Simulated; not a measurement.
Timings for La2Zr2GeSe3: PBE and r²SCAN

The system is a crystal of composition La2Zr2GeSe3. A run at the r²SCAN level (8 atoms, 12×12×2 k mesh) took 82 s, on 1 thread of an Intel Xeon Platinum 8259CL (Cascade Lake). Every run below took under five minutes.

Cell: 8 atoms, space group P-3m1, edges of 4.301, 4.301 and 14.457 Å, angles of 90°, 90° and 120°, 28.95 Å³ per atom. Single points with forces and stress, computed with an electronic-structure code. Settings: no spin polarisation. Each one ran with 1 thread of an Intel Xeon Platinum 8259CL (Cascade Lake).

Method  Basis        k mesh   Gap (eV)  Pressure (GPa)  Largest force (eV/Å)  Wall time
PBE     PAW, 420 eV  6×6×2    none      0.1             0.017                 15 s
r²SCAN  PAW, 500 eV  12×12×2  none      −0.3            0.100                 82 s

No ratio is drawn from the two times, since the runs differ in settings.

The r²SCAN run was launched with:
    dft run input.yaml --threads 1 --pin off --max-ram 2560MiB --backend cpu --events-out ev --progress --plain --runs-dir out

Each time is the wall time of a single run on a host shared with other jobs, which makes it rough. The program was a development build of December 2026, and later builds may differ in speed. Results belong to these settings; their convergence is not shown here.
